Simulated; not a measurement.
# What PBE and CCSD(T) cost for MoO2Cl

MoO2Cl has 4 atoms, and is taken here as neutral and with spin multiplicity 2. A run at the CCSD(T)/def2-SVP level (77 basis functions) needed 14 s, on 1 thread of an AMD EPYC 9R45 (Zen 5).

Neighbour distances: Mo–Cl 2.27 Å, Mo–O 1.68 Å. Single points, run with an electronic-structure code. Settings: def2-SVP (77 functions); unrestricted; core potential. Each run used 1 thread of an AMD EPYC 9R45 (Zen 5).

| Method | Energy (hartree) | Correlation energy (hartree) | Wall time | Notes |
| --- | --- | --- | --- | --- |
| PBE | −678.40423 | – | 1.4 s |  |
| SVWN5 | −676.05997 | – | 0.66 s |  |
| r²SCAN | −678.63870 | – | 4.2 s |  |
| HF | −676.52062 | – | 6.0 s |  |
| CAM-B3LYP | −678.59275 | – | 2.8 s |  |
| PBE0-D4 | −678.36221 | – | 2.5 s |  |
| ωB97M-V | −678.51885 | – | 11 s |  |
| B2PLYP | −678.29474 | – | 6.0 s | 7 frozen orbitals |
| MP2 | −677.34346 | −0.82283 | 8.7 s | 7 frozen orbitals |
| RPA@PBE | −677.71780 | −1.27733 | 2.3 s | 7 frozen orbitals |
| CCSD(T) | −677.42542 | −0.90479 | 14 s | 7 frozen orbitals |

No ratio to PBE is drawn for the higher levels, because of different settings or searches for a lower state. ⟨S²⟩ of the unrestricted determinant reaches 1.61, against 0.75 for a pure spin state. MP2 gives 91 % of the correlation energy of CCSD(T). The T1 diagnostic reaches 0.074, so coupled cluster is less dependable here than usual.

The CCSD(T) run was launched with `dft run job.yaml --threads 1 --pin off --max-ram 3480MiB --events-out events.jsonl --progress --plain --runs-dir runs`.

Each time is the wall time of a single run on a host shared with other jobs, which makes it rough. The times of the program are those of a development build of December 2026. Unless noted, its times include a search for a lower state from other starts. The results hold for the settings shown, and need not be converged.
